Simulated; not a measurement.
Si2H4O: results and run times by method

Si2H4O has 7 atoms, and is taken here as neutral and with spin multiplicity 1. A run at the MP2/def2-TZVP level (129 basis functions) finished in 4.5 s, on 1 thread of an Arm Neoverse V2. Every run below took under a minute.

Neighbour distances: Si–O 1.66 Å, Si–H 1.50 Å. Single points, computed with an electronic-structure code. Settings: def2-TZVP (129 functions). Each run used 1 thread of an Arm Neoverse V2.

Method   Energy (hartree)  Correlation energy (hartree)  Wall time  Notes
PBE      −656.23599        –                             4.5 s
SVWN5    −653.74902        –                             2.6 s
r²SCAN   −656.52242        –                             11 s
HF       −655.01142        –                             1.4 s
B3LYP    −656.65987        –                             2.9 s
PBE0-D4  −656.27966        –                             3.3 s
ωB97M-V  −656.51807        –                             13 s
MP2      −655.52282        −0.51139                      4.5 s      11 frozen orbitals

With matching settings and hardware, ωB97M-V took about 9.1 times as long as HF. No ratio to HF is drawn for PBE0-D4 or MP2, because of different settings or searches for a lower state.

The MP2 run was launched with:
    dft run job.yaml --threads 1 --pin off --max-ram 3480MiB --events-out events.jsonl --progress --plain --runs-dir runs

Each time is the wall time of a single run on a shared host, where other jobs can slow it. The program was a development build of December 2026, and later builds may differ in speed. Unless noted, its times include a search for a lower state from other starts. The results hold for the settings shown, and need not be converged.
